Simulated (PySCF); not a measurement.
# Timings for C6H14O: OLYP and PBE0

C6H14O (SMILES CCCC(C)OC) has 21 atoms, and is taken here as neutral and with spin multiplicity 1. An NMR calculation at the PBE0/pcSseg-1 level (189 basis functions) needed 26 s in PySCF, on 1 thread of an Arm Neoverse V2. Every run below took under a minute.

Neighbour distances: C–O 1.40 to 1.42 Å, C–C 1.52 to 1.53 Å, C–H 1.09 to 1.11 Å. NMR calculations, run with PySCF 2.14.0 (with in-house routines). Settings: pcSseg-1 (189 functions); density fitting. Hardware for each run: 1 thread of an Arm Neoverse V2.
- OLYP (continuum solvent, chloroform): 23 s; mean C shielding 141.6 ppm, mean H shielding 29.83 ppm, HOMO–LUMO gap 6.37 eV
- PBE0: 26 s; mean C shielding 145.8 ppm, mean H shielding 29.90 ppm, HOMO–LUMO gap 8.72 eV

No ratio is drawn from the two times, since the runs differ in settings.

Each time is the wall time of a single run on a host shared with other jobs, which makes it rough. Results belong to these settings; their convergence is not shown here.
